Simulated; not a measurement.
# Timings for AlNSO: r²SCAN, CCSD(T) and more

AlNSO (SMILES [N]1=[S]2[O][Al]12) has 4 atoms, and is taken here as neutral and with spin multiplicity 3, which need not be its ground state. A run at the CCSD(T)/def2-TZVPP level (146 basis functions) took 2.1 min, on 1 thread of an Arm Neoverse V2. Every run below took under five minutes.

Neighbour distances include: Al–S 2.39 Å, S–O 1.66 Å, N–S 1.59 Å, Al–O 1.78 Å. Single points, run with an electronic-structure code. Settings: unrestricted. Each run used 1 thread of an Arm Neoverse V2.
- r²SCAN-D4 (def2-SVP, 64 functions; no search from other starts): 3.3 s; energy −770.12035 hartree
- HF (STO-3G, 28 functions): 0.22 s; energy −759.70163 hartree

No ratio is drawn from the two times, since the runs differ in settings.

Another geometry was used too. Neighbour distances include: Al–S 2.46 Å, S–O 1.73 Å, N–S 1.62 Å, Al–O 1.83 Å. Single point, computed with an electronic-structure code. Settings: def2-TZVPP (146 functions); unrestricted. CCSD(T) (12 frozen orbitals) took 2.1 min on 1 thread of an Arm Neoverse V2. Result: energy −769.48727 hartree, correlation energy −0.69401 hartree.

The CCSD(T)/def2-TZVPP run was launched with `dft run input.yaml --threads 1 --pin off --max-ram 2610MiB --events-out events.jsonl --progress --plain --runs-dir runs`.

Each time is the wall time of a single run on a host shared with other jobs, which makes it rough. The times of the program are those of a development build of December 2026. Unless noted, its times include a search for a lower state from other starts. Results belong to these settings; their convergence is not shown here.
